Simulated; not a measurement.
How long does r²SCAN take for BSi2H3F?

BSi2H3F (SMILES [BH3-]F.[Si][Si]) has 7 atoms, and is taken here with a charge of −1 and with spin multiplicity 1. A run at the r²SCAN-D4/def2-SVPD level (115 basis functions) needed 1.4 s, on 2 threads of an Intel Xeon 6975P-C (Granite Rapids).

Neighbour distances: Si–Si 2.16 Å, B–F 1.43 Å, B–H 1.22 to 1.23 Å. No bond of normal length joins BH3F and Si2, which come within 2.70 Å. Single points, computed with an electronic-structure code. Each one ran with 2 threads of an Intel Xeon 6975P-C (Granite Rapids).

Method     Basis                      Energy (hartree)  HOMO–LUMO gap (eV)  Wall time  Notes
r²SCAN-D4  def2-SVPD (115 functions)  −705.04081        0.53                1.4 s      no search from other starts
HF         STO-3G (31 functions)      −695.04811        –                   0.14 s

No ratio is drawn from the two times, since the runs differ in settings.

The r²SCAN-D4/def2-SVPD run was launched with:
    dft run input.yaml --threads 2 --pin off --max-ram 4350MiB --events-out events.jsonl --progress --plain --runs-dir runs

Each time is the wall time of a single run on a host shared with other jobs, which makes it rough. The program was a development build of December 2026, and later builds may differ in speed. Unless noted, its times include a search for a lower state from other starts. The results hold for the settings shown, and need not be converged.
